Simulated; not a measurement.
# RbSmS2 at 2 levels of theory: results, times and hardware

The system is a crystal of composition RbSmS2. A run at the r²SCAN+U level (4 atoms, 5×5×5 k mesh) finished in 10 s, on 4 threads of an Arm Neoverse V1. Every run below took under a minute.

Cell: 4 atoms, space group R-3m, edges of 7.929 Å, angles of 30.4°, 28.34 Å³ per atom. Single points with forces, stress and populations, computed with an electronic-structure code. Settings: a 5×5×5 k mesh; no spin polarisation.

| Method | Basis | Gap (eV) | Pressure (GPa) | Largest force (eV/Å) | Wall time | Hardware | Notes |
| --- | --- | --- | --- | --- | --- | --- | --- |
| PBE | PAW, 420 eV | none | −0.5 | 0.476 | 1.8 s | 4 threads, Intel Xeon 6975P-C (Granite Rapids) |  |
| r²SCAN+U | PAW, 500 eV | none | −0.1 | 0.205 | 10 s | 4 threads, Arm Neoverse V1 | U = 1 eV on Sm |

No cost ratio is given, since the runs differ in hardware and settings.

The r²SCAN+U run was launched with `dft run input.yaml --threads 4 --pin off --max-ram 6144MiB --backend cpu --events-out ev --progress --plain --runs-dir out`.

Each time is the wall time of a single run on a shared host, where other jobs can slow it. The program was a development build of December 2026, and later builds may differ in speed. The results hold for the settings shown, and need not be converged.
